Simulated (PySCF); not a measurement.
# Timings for C6H4ClN: BP86, PBE0 and more

C6H4ClN (SMILES C#Cc1c[nH]cc1Cl) has 12 atoms, and is taken here as neutral and with spin multiplicity 1. An NMR calculation at the PBE0/pcSseg-1 level (163 basis functions) took 15 s in PySCF, on 1 thread of an Arm Neoverse V2. Every run below took under five minutes.

Neighbour distances include: C–Cl 1.71 Å, C–N 1.36 Å, C–C 1.20 to 1.42 Å, N–H 1.01 Å. NMR calculations, run with PySCF 2.14.0 (with in-house routines). Settings: density fitting. Each run used 1 thread of an Arm Neoverse V2.
- BP86 (ANO-RCC-VDZP, 136 functions): 63 s; mean C shielding 86.3 ppm, mean H shielding 25.59 ppm, HOMO–LUMO gap 4.55 eV
- PW91 (IGLO-II, 213 functions): 25 s; mean C shielding 77.0 ppm, mean H shielding 26.45 ppm, HOMO–LUMO gap 4.51 eV
- PBE0 (pcSseg-1, 163 functions; also field gradients): 15 s; mean C shielding 77.7 ppm, mean H shielding 25.79 ppm, HOMO–LUMO gap 6.47 eV

No ratio to BP86/ANO-RCC-VDZP is drawn for PBE0/pcSseg-1, since the runs differ in settings.

Times are wall-clock times, each measured once on a shared host, where other jobs can slow it. The results hold for the settings shown, and need not be converged.
